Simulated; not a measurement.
The cost of calculations on TiNH3Cl4

TiNH3Cl4 has 9 atoms, and is taken here as neutral and with spin multiplicity 1. A geometry optimisation at the BHLYP-D4/def2-SVP level (132 basis functions) needed 1.7 min, on 4 threads of an Intel Xeon Platinum 8259CL (Cascade Lake). Every run below took under five minutes.

Neighbour distances at the start: Ti–Cl 2.16 to 2.17 Å, Ti–N 1.98 Å, Cl–H 1.33 Å, N–H 1.01 Å. No bond of normal length joins TiNH2Cl3 and HCl, which come within 2.26 Å. Geometry optimisation, computed with an electronic-structure code. Settings: def2-SVP (132 functions). BHLYP-D4 took 1.7 min on 4 threads of an Intel Xeon Platinum 8259CL (Cascade Lake). Result: energy −2746.27110 hartree, dipole 2.50 D.

Neighbour distances at the start: Ti–Cl 2.18 to 2.19 Å, Ti–N 2.00 Å, Cl–H 1.34 Å, N–H 1.03 Å. No bond of normal length joins TiNH2Cl3 and HCl, which come within 2.25 Å. Geometry optimisation, run with an electronic-structure code. Settings: def2-SVP (132 functions). PBE-D4 took 15 s on 4 threads of an Arm Neoverse V2. Result: energy −2745.32561 hartree, dipole 3.10 D.

The BHLYP-D4 run was launched with:
    dft run input.yaml --threads 4 --pin off --max-ram 5120MiB --backend cpu --events-out ev --progress --plain --runs-dir out

Times are wall-clock times, each measured once on a shared host, where other jobs can slow it. The times of the program are those of a development build of December 2026. Unless noted, its times include a search for a lower state from other starts. Results belong to these settings; their convergence is not shown here.
